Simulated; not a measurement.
# What PBE and PBE0 cost for Ga4Sb5

Ga4Sb5 has 9 atoms, and is taken here with a charge of +1 and with spin multiplicity 1. A run at the PBE0-D4/def2-SVP level (258 basis functions) finished in 49 s, on 4 threads of an Arm Neoverse N1. Every run below took under a minute.

Neighbour distances: Sb–Sb 2.91 to 2.94 Å, Ga–Sb 2.49 to 2.84 Å, Ga–Ga 2.89 Å. Single points, run with an electronic-structure code. Settings: def2-SVP (258 functions); no search from other starts; core potential. Each run used 4 threads of an Arm Neoverse N1.

| Method | Energy (hartree) | HOMO–LUMO gap (eV) | Wall time | Notes |
| --- | --- | --- | --- | --- |
| PBE-D4 | −8898.56925 | – | 19 s | started from an earlier run |
| PBE0-D4 | −8898.74150 | 0.93 | 49 s |  |

No ratio is drawn from the two times, since the runs differ in settings.

The PBE0-D4 run was launched with `dft run in.yaml --threads 4 --pin off --events-out ev --progress --plain --max-ram 6963MiB`.

Each time is the wall time of a single run on a host shared with other jobs, which makes it rough. The program was a development build of December 2026, and later builds may differ in speed. The results hold for the settings shown, and need not be converged.
